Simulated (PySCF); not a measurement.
# Timings for C4H3F: CAM-B3LYP and PBE0

C4H3F (SMILES C=C1C=C1F) has 8 atoms, and is taken here as neutral and with spin multiplicity 1. An NMR calculation at the PBE0/pcSseg-1 level (100 basis functions) needed 11 s in PySCF, on 1 thread of an Intel Xeon Platinum 8259CL (Cascade Lake). Every run below took under a minute.

Neighbour distances: C–F 1.30 Å, C–C 1.31 to 1.47 Å, C–H 1.09 Å. NMR calculations, run with PySCF 2.14.0 (with in-house routines). Settings: density fitting. Each one ran with 1 thread of an Intel Xeon Platinum 8259CL (Cascade Lake).

| Method | Basis | Mean C shielding (ppm) | Mean H shielding (ppm) | HOMO–LUMO gap (eV) | Wall time | Notes |
| --- | --- | --- | --- | --- | --- | --- |
| CAM-B3LYP | pcSseg-2 (222 functions) | 63.7 | 26.81 | 8.27 | 27 s |  |
| PBE0 | pcSseg-1 (100 functions) | 70.2 | 26.64 | 5.97 | 11 s | also field gradients and fields on a grid |

No ratio is drawn from the two times, since the runs differ in settings.

Times are wall-clock times, each measured once on a host shared with other jobs, which makes it rough. The results hold for the settings shown, and need not be converged.
